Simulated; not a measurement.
# What PBE and PBE0 cost for C24H20Ge

C24H20Ge (SMILES c1cc[c]([Ge]([c]2ccccc2)([c]2ccccc2)[c]2ccccc2)cc1) has 45 atoms, and is taken here as neutral and with spin multiplicity 3, which need not be its ground state. A run at the PBE0/pcseg-2 level (1043 basis functions) finished in 47 s, on one NVIDIA H100 GPU and 2 threads of an AMD EPYC 7R13 (Zen 3).

Neighbour distances: Ge–C 1.96 Å, C–C 1.40 to 1.41 Å, C–H 1.10 Å. Single points, run with an electronic-structure code. Settings: unrestricted; density fitting. Hardware for each run: one NVIDIA H100 GPU and 2 threads of an AMD EPYC 7R13 (Zen 3).
- PBE-D4 (def2-TZVP, 912 functions; no search from other starts; started from an earlier run): 11 s; energy −3002.32512 hartree
- PBE0 (pcseg-2, 1043 functions): 47 s; energy −3002.42879 hartree
- ωB97 (pcseg-2, 1043 functions; no search from other starts; also forces): 34 s; energy −3003.75865 hartree, dipole 0.11 D

No ratio to PBE-D4/def2-TZVP is drawn for PBE0/pcseg-2 or ωB97/pcseg-2, since the runs differ in settings.

The PBE0/pcseg-2 run was launched with `dft run in.yaml --threads 2 --pin off --events-out ev --progress --plain --max-ram 22528MiB --backend cuda --devices 0, --max-vram 18GiB`.

Each time is the wall time of a single run on a host shared with other jobs, which makes it rough. Other jobs may have used the GPU too. The times of the program are those of a development build of December 2026. Unless noted, its times include a search for a lower state from other starts. Results belong to these settings; their convergence is not shown here.
